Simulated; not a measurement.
What PBEsol and r²SCAN cost for HfSO

The system is a crystal of composition HfSO. A relaxation of cell and atoms at the r²SCAN+rVV10 level (6 atoms, 6×6×4 k mesh) needed 3.7 min, on 2 threads of an Intel Xeon at 2.5 GHz (Skylake/Cascade Lake). Every run below took under five minutes.

Starting cell: 6 atoms, space group Pmmn, edges of 3.469, 3.878 and 8.341 Å, angles of 90°, 18.70 Å³ per atom. Relaxation of cell and atoms, computed with an electronic-structure code. Settings: plane waves to 500 eV with PAW; a 6×6×4 k mesh; no spin polarisation. r²SCAN+rVV10 took 3.7 min on 2 threads of an Intel Xeon at 2.5 GHz (Skylake/Cascade Lake). Result: relaxed volume 18.61 Å³/atom, gap 2.55 eV.

Starting cell: 6 atoms, space group Pmmn, edges of 3.148, 3.626 and 7.942 Å, angles of 90°, 15.11 Å³ per atom. Relaxation of cell and atoms, run with an electronic-structure code. Settings: plane waves to 420 eV with PAW; a 6×6×4 k mesh; no spin polarisation. PBEsol took 3.6 min on 2 threads of an Intel Xeon at 2.5 GHz (Skylake/Cascade Lake). Result: relaxed volume 18.70 Å³/atom, gap 2.12 eV.

The r²SCAN+rVV10 run was launched with:
    dft run input.yaml --threads 2 --pin off --max-ram 2211MiB --backend cpu --events-out ev --progress --plain --runs-dir out

Each time is the wall time of a single run on a host shared with other jobs, which makes it rough. The times of the program are those of a development build of December 2026. Gaps are read on the k mesh, which can miss the band edges. Results belong to these settings; their convergence is not shown here.
